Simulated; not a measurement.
# How long does CCSD(T) take for GaGePH?

GaGePH has 4 atoms, and is taken here with a charge of +1 and with spin multiplicity 3, which need not be its ground state. A run at the CCSD(T)/cc-pVDZ level (77 basis functions) took 1.8 min, on 1 thread of an Arm Neoverse V1. Every run below took under five minutes.

Neighbour distances: Ge–P 2.46 Å, Ga–P 2.48 Å, P–H 1.43 Å. Single points, run with an electronic-structure code. Settings: cc-pVDZ (77 functions). Hardware for each run: 1 thread of an Arm Neoverse V1.
- HF (unrestricted): 23 s; energy −4339.61877 hartree
- CCSD(T) (33 frozen orbitals; restricted open-shell; also forces): 1.8 min; energy −4339.85622 hartree, correlation energy −0.24472 hartree

No ratio is drawn from the two times, since the runs differ in settings.

The CCSD(T) run was launched with `dft run in.yaml --threads 1 --pin off --events-out ev --progress --plain --max-ram 2393MiB`.

Times are wall-clock times, each measured once on a shared host, where other jobs can slow it. The times of the program are those of a development build of December 2026. Unless noted, its times include a search for a lower state from other starts. The results hold for the settings shown, and need not be converged.
